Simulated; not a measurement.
# How long does PBE0 take for Mg2Si8?

Mg2Si8 has 10 atoms, and is taken here with a charge of −1 and with spin multiplicity 2. A run at the PBE0-D4/def2-TZVPD level (414 basis functions) took 3.7 min, on 4 threads of an Arm Neoverse N1. Every run below took under five minutes.

Neighbour distances: Si–Si 2.31 to 2.72 Å, Mg–Si 2.66 to 3.10 Å. Single points, computed with an electronic-structure code. Settings: def2-TZVPD (414 functions); unrestricted; no search from other starts. Each one ran with 4 threads of an Arm Neoverse N1.

| Method | Energy (hartree) | Wall time | Notes |
| --- | --- | --- | --- |
| PBE-D4 | −2714.93120 | 58 s | started from an earlier run |
| HF | −2710.64038 | 2.6 min | started from an earlier run |
| PBE0-D4 | −2715.13402 | 3.7 min |  |

No ratio to PBE-D4 is drawn for PBE0-D4, since the runs differ in settings. ⟨S²⟩ of the unrestricted determinant reaches 1.94, against 0.75 for a pure spin state.

The PBE0-D4 run was launched with `dft run in.yaml --threads 4 --pin off --events-out ev --progress --plain --max-ram 8704MiB`.

Each time is the wall time of a single run on a host shared with other jobs, which makes it rough. The program was a development build of December 2026, and later builds may differ in speed. The results hold for the settings shown, and need not be converged.
